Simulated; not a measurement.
# What HF and r²SCAN cost for Si2N2H5

Si2N2H5 (SMILES N=[SiH]N[SiH2]) has 9 atoms, and is taken here as neutral and with spin multiplicity 2. A run at the r²SCAN-D4/def2-SVP level (89 basis functions) needed 2.6 s, on 2 threads of an Arm Neoverse V1.

Neighbour distances: Si–N 1.61 to 1.74 Å, Si–H 1.45 to 1.46 Å, N–H 1.01 Å. Single points, computed with an electronic-structure code. Settings: unrestricted. Hardware for each run: 2 threads of an Arm Neoverse V1.
- r²SCAN-D4 (def2-SVP, 89 functions; no search from other starts): 2.6 s; energy −691.08047 hartree
- HF (STO-3G, 33 functions): 0.42 s; energy −681.49427 hartree

No ratio is drawn from the two times, since the runs differ in settings. ⟨S²⟩ of the unrestricted determinant reaches 1.13, against 0.75 for a pure spin state.

The r²SCAN-D4/def2-SVP run was launched with `dft run input.yaml --threads 2 --pin off --max-ram 4350MiB --events-out events.jsonl --progress --plain --runs-dir runs`.

Times are wall-clock times, each measured once on a shared host, where other jobs can slow it. The program was a development build of December 2026, and later builds may differ in speed. Unless noted, its times include a search for a lower state from other starts. The results hold for the settings shown, and need not be converged.
